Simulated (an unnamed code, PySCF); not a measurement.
# C4H6F2O2Si at 3 levels of theory: results, times and hardware

C4H6F2O2Si (SMILES O[SiH2]OC1=C(CF)C1F) has 15 atoms, and is taken here as neutral and with spin multiplicity 1.

Neighbour distances include: Si–O 1.61 to 1.66 Å, C–F 1.37 to 1.39 Å, C–O 1.30 Å, C–C 1.31 to 1.49 Å. Single points, run with the unnamed code. Hardware for each run: 4 threads of an AMD EPYC 9R45 (Zen 5).

| Method | Basis | Energy (hartree) | Wall time | Notes |
| --- | --- | --- | --- | --- |
| r²SCAN-D4 | def2-SVP (160 functions) | −794.88171 | 0.76 s | no search from other starts |
| HF | STO-3G (55 functions) | −782.39264 | 0.14 s |  |

No ratio is drawn from the two times, since the runs differ in settings.

Another geometry was used too. Neighbour distances include: Si–O 1.61 to 1.66 Å, C–F 1.38 to 1.39 Å, C–O 1.30 Å, C–C 1.31 to 1.49 Å. NMR calculation with field gradients, computed with PySCF 2.14.0 (with in-house routines). Settings: pcSseg-1 (190 functions); density fitting; PBE0. Result: mean C shielding 87.5 ppm, mean H shielding 26.87 ppm, HOMO–LUMO gap 7.93 eV.

The r²SCAN-D4/def2-SVP run was launched with `dft run input.yaml --threads 4 --pin off --max-ram 7830MiB --events-out events.jsonl --progress --plain --runs-dir runs`.

Times are wall-clock times, each measured once on a shared host, where other jobs can slow it. The times of the unnamed code are those of a development build of December 2026. Unless noted, its times include a search for a lower state from other starts. Results belong to these settings; their convergence is not shown here.
